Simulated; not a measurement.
# InGaBNH6: results and run times by method

InGaBNH6 has 10 atoms, and is taken here as neutral and with spin multiplicity 1. A run at the r²SCAN-D4/def2-SVP level (116 basis functions) needed 3.0 s, on 2 threads of an Arm Neoverse V1. Every run below took under ten seconds.

Neighbour distances include: In–Ga 2.91 Å, In–N 2.55 Å, Ga–N 1.99 Å, B–N 1.40 Å. Single points, run with an electronic-structure code. Each one ran with 2 threads of an Arm Neoverse V1.

| Method | Basis | Energy (hartree) | Wall time | Notes |
| --- | --- | --- | --- | --- |
| r²SCAN-D4 | def2-SVP (116 functions) | −2197.94454 | 3.0 s | no search from other starts; core potential |
| HF | STO-3G (61 functions) | −7665.39306 | 0.76 s |  |

No ratio is drawn from the two times, since the runs differ in settings.

The r²SCAN-D4/def2-SVP run was launched with `dft run input.yaml --threads 2 --pin off --max-ram 4350MiB --events-out events.jsonl --progress --plain --runs-dir runs`.

Times are wall-clock times, each measured once on a shared host, where other jobs can slow it. The times of the program are those of a development build of December 2026. Unless noted, its times include a search for a lower state from other starts. Results belong to these settings; their convergence is not shown here.
